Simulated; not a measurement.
# SiH5O4F: results and run times by method

SiH5O4F has 11 atoms, and is taken here as neutral and with spin multiplicity 1. A geometry optimisation at the PBE0/def2-SVP level (113 basis functions) finished in 18 s, on 4 threads of an Arm Neoverse V2. Every run below took under a minute.

Neighbour distances at the start: Si–O 1.64 to 1.68 Å, F–H 0.94 Å, O–H 0.96 to 0.97 Å. No bond of normal length joins SiH4O4 and HF, which come within 1.69 Å. Geometry optimisation, computed with an electronic-structure code. Settings: def2-SVP (113 functions). PBE0 took 18 s on 4 threads of an Arm Neoverse V2. Result: energy −692.50406 hartree, dipole 3.05 D.

Neighbour distances at the start: Si–O 1.66 to 1.68 Å, F–H 0.93 Å, O–H 0.97 to 0.98 Å. No bond of normal length joins SiH4O4 and HF, which come within 1.91 Å. Geometry optimisation, run with an electronic-structure code. Settings: def2-SVP (113 functions). PBE took 34 s on 4 threads of an Arm Neoverse V1. Result: energy −692.47480 hartree, dipole 2.39 D.

The PBE0 run was launched with `dft run input.yaml --threads 4 --pin off --max-ram 5120MiB --backend cpu --events-out ev --progress --plain --runs-dir out`.

Each time is the wall time of a single run on a shared host, where other jobs can slow it. The program was a development build of December 2026, and later builds may differ in speed. Unless noted, its times include a search for a lower state from other starts. The results hold for the settings shown, and need not be converged.
